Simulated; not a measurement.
# Timings for GaGeSiH6: HF and r²SCAN

GaGeSiH6 (SMILES [SiH2+][GaH2-][GeH2+]) has 9 atoms, and is taken here with a charge of +1 and with spin multiplicity 1. A run at the r²SCAN-D4/def2-SVP level (112 basis functions) took 1.9 s, on 1 thread of an Intel Xeon 6975P-C (Granite Rapids).

Neighbour distances include: Ga–Ge 2.70 Å, Ga–Si 2.61 Å, Ge–H 1.56 to 1.59 Å, Ga–H 1.57 to 1.58 Å. Single points, computed with an electronic-structure code. Hardware for each run: 1 thread of an Intel Xeon 6975P-C (Granite Rapids).

| Method | Basis | Energy (hartree) | HOMO–LUMO gap (eV) | Wall time | Notes |
| --- | --- | --- | --- | --- | --- |
| r²SCAN-D4 | def2-SVP (112 functions) | −4293.92700 | 2.05 | 1.9 s | no search from other starts |
| HF | STO-3G (51 functions) | −4241.45905 | – | 0.38 s |  |

No cost ratio is given, since the runs differ in settings.

The r²SCAN-D4/def2-SVP run was launched with `dft run input.yaml --threads 1 --pin off --max-ram 2610MiB --events-out events.jsonl --progress --plain --runs-dir runs`.

Each time is the wall time of a single run on a host shared with other jobs, which makes it rough. The times of the program are those of a development build of December 2026. Unless noted, its times include a search for a lower state from other starts. Results belong to these settings; their convergence is not shown here.
